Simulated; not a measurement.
# What PBE and CCSD(T) cost for W2O4

W2O4 has 6 atoms, and is taken here as neutral and with spin multiplicity 1. A run at the CCSD(T)/def2-SVP level (120 basis functions) finished in 48 s, on 4 threads of an Arm Neoverse V2, building on an earlier run. Every run below took under a minute.

Neighbour distances: W–W 2.64 Å, W–O 1.73 Å. Single points, run with an electronic-structure code. Settings: no search from other starts; core potential; started from an earlier run. Each one ran with 4 threads of an Arm Neoverse V2.

| Method | Basis | Energy (hartree) | Correlation energy (hartree) | HOMO–LUMO gap (eV) | Dipole (D) | Wall time | Notes |
| --- | --- | --- | --- | --- | --- | --- | --- |
| BLYP-D4 | def2-TZVP (204 functions) | −435.34464 | – | 0.60 | – | 2.0 s |  |
| PBE-D4 | def2-TZVP (204 functions) | −435.16174 | – | 0.69 | 7.26 | 2.6 s | also forces |
| r²SCAN-D4 | def2-TZVP (204 functions) | −435.27398 | – | 0.97 | – | 4.4 s |  |
| B3LYP-D4 | def2-TZVP (204 functions) | −435.37308 | – | 1.81 | – | 3.3 s |  |
| PBE0-D4 | def2-TZVP (204 functions) | −434.97345 | – | 2.23 | – | 3.4 s |  |
| CCSD(T) | def2-SVP (120 functions) | −433.40652 | −1.53917 | – | – | 48 s | 4 frozen orbitals |

No ratio to PBE-D4/def2-TZVP is drawn for the higher levels, since the runs differ in settings.

The CCSD(T)/def2-SVP run was launched with `dft run in.yaml --threads 4 --pin off --events-out ev --progress --plain --max-ram 4787MiB`.

Times are wall-clock times, each measured once on a host shared with other jobs, which makes it rough. The times of the program are those of a development build of December 2026. Results belong to these settings; their convergence is not shown here.
